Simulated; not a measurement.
# The cost of calculations on Ga32N31F

The system is a supercell of composition Ga32N31F with a charge of +1 per cell. A run at the HSE06 level (64 atoms, 1×1×1 shifted k mesh) took 46 s, on one NVIDIA GB300 GPU and 8 threads of an Arm Neoverse V2.

Cell: 64 atoms, edges of 8.996 Å, angles of 90°, 11.38 Å³ per atom. Single point with forces, populations and analysis of states, run with an electronic-structure code. Settings: plane waves to 420 eV with PAW; a 1×1×1 shifted k mesh; spin-polarised; symmetry off. HSE06 took 46 s on one NVIDIA GB300 GPU and 8 threads of an Arm Neoverse V2. Result: gap 0.61 eV, largest force 0.102 eV/Å, net moment 1.00 μB.

At one k point in this cell, the results of HSE06 may be off.

Starting cell: 64 atoms, edges of 8.996 Å, angles of 90°, 11.38 Å³ per atom. Its atoms' positions may differ from those above. Relaxation of the atoms, computed with an electronic-structure code. Further output: populations. Settings: plane waves to 420 eV with PAW; a 1×1×1 shifted k mesh; spin-polarised; symmetry off. PBEsol took 7.1 s on one NVIDIA GB300 GPU and 8 threads of an Arm Neoverse V2. Result: gap 0.13 eV, net moment 1.00 μB.

The HSE06 run was launched with `dft run in.yaml --threads 8 --pin off --max-ram 118750MiB --runs-dir r --events-out ev --progress --plain --backend cuda --devices 0,`.

Times are wall-clock times, each measured once on a host shared with other jobs, which makes it rough. Other jobs may have used the GPU too. The times of the program are those of a development build of December 2026. With spin, its times can include a search for a lower state. Gaps lie between the cell's highest filled and lowest empty level on the k mesh. The 1×1×1 mesh is coarse, and a denser one would cost more. Results belong to these settings; their convergence is not shown here.
